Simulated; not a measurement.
CH5BO2S: results and run times by method

CH5BO2S (SMILES COB(O)S) has 10 atoms, and is taken here as neutral and with spin multiplicity 1. A run at the CCSD(T)/def2-TZVPP level (236 basis functions) needed 29 s, on 4 threads of an AMD EPYC 9R45 (Zen 5). Every run below took under a minute.

Neighbour distances include: B–S 1.84 Å, C–O 1.41 Å, B–O 1.35 to 1.36 Å, S–H 1.34 Å. Single points, run with an electronic-structure code. Each run used 4 threads of an AMD EPYC 9R45 (Zen 5).

Method     Basis                       Energy (hartree)  Correlation energy (hartree)  HOMO–LUMO gap (eV)  Dipole (D)  Wall time  Notes
LDA        def2-TZVPP (236 functions)  −611.72805        –                             5.59                –           0.45 s
BLYP-D4    def2-TZVPP (236 functions)  −614.78504        –                             5.52                –           0.65 s
B97M-V     def2-TZVPP (236 functions)  −614.69794        –                             6.25                –           2.2 s
r²SCAN-D4  def2-TZVPP (236 functions)  −614.69269        –                             6.44                1.31        1.2 s      also forces
BHLYP-D4   def2-TZVPP (236 functions)  −614.72908        –                             9.72                –           0.85 s
HSE06-D4   def2-TZVPP (236 functions)  −614.43570        –                             7.06                –           0.95 s
PBE0-D4    def2-TZVPP (236 functions)  −614.45434        –                             7.84                –           0.85 s
B2PLYP     def2-TZVPP (236 functions)  −614.54708        –                             –                   –           1.5 s      9 frozen orbitals
MP2        def2-QZVPP (448 functions)  −613.96969        −0.99494                      –                   –           6.0 s      9 frozen orbitals
RPA@PBE    def2-TZVPP (236 functions)  −614.37657        −1.48141                      –                   –           1.6 s      9 frozen orbitals
CCSD(T)    def2-TZVPP (236 functions)  −613.95046        −0.99728                      –                   –           29 s       9 frozen orbitals

On like hardware and at like settings, B2PLYP/def2-TZVPP took about 0.68 times as long as B97M-V/def2-TZVPP, RPA@PBE/def2-TZVPP about 0.75 times and CCSD(T)/def2-TZVPP about 13 times. A ratio under one can come from fewer iterations or a quieter host. No ratio to B97M-V/def2-TZVPP is drawn for the other higher levels, because of different settings or a very short run.

Neighbour distances at the start include: B–S 1.83 Å, C–O 1.41 Å, B–O 1.34 to 1.35 Å, S–H 1.32 Å. Geometry optimisation, computed with an electronic-structure code. Settings: def2-TZVP (191 functions). PBE0-D4 took 52 s on one NVIDIA H100 GPU and 2 threads of an AMD EPYC 7R13 (Zen 3). Result: energy −614.45520 hartree, dipole 1.39 D.

A busy host probably lengthened the run of PBE0-D4.

The CCSD(T)/def2-TZVPP run was launched with:
    dft run in.yaml --threads 4 --pin off --events-out ev --progress --plain --max-ram 10444MiB

Times are wall-clock times, each measured once on a host shared with other jobs, which makes it rough. Other jobs may have used the GPU too. The times of the program are those of a development build of December 2026. Unless noted, its times include a search for a lower state from other starts. Results belong to these settings; their convergence is not shown here.
